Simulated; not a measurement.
# What HF and r²SCAN cost for CH7KN2Si

CH7KN2Si has 12 atoms, and is taken here as neutral and with spin multiplicity 1. A run at the r²SCAN-D4/def2-SVP level (119 basis functions) finished in 2.9 s, on 2 threads of an Intel Xeon at 2.7 GHz. Every run below took under ten seconds.

Neighbour distances include: K–N 2.45 to 3.13 Å, K–C 3.20 Å, Si–N 1.72 Å, C–N 1.41 to 1.46 Å. Single points, run with an electronic-structure code. Hardware for each run: 2 threads of an Intel Xeon at 2.7 GHz.

| Method | Basis | Energy (hartree) | Wall time | Notes |
| --- | --- | --- | --- | --- |
| r²SCAN-D4 | def2-SVP (119 functions) | −1040.79406 | 2.9 s | no search from other starts |
| HF | STO-3G (44 functions) | −1027.60670 | 0.41 s |  |

No cost ratio is given, since the runs differ in settings.

The r²SCAN-D4/def2-SVP run was launched with `dft run input.yaml --threads 2 --pin off --max-ram 4350MiB --events-out events.jsonl --progress --plain --runs-dir runs`.

Each time is the wall time of a single run on a shared host, where other jobs can slow it. The times of the program are those of a development build of December 2026. Unless noted, its times include a search for a lower state from other starts. Results belong to these settings; their convergence is not shown here.
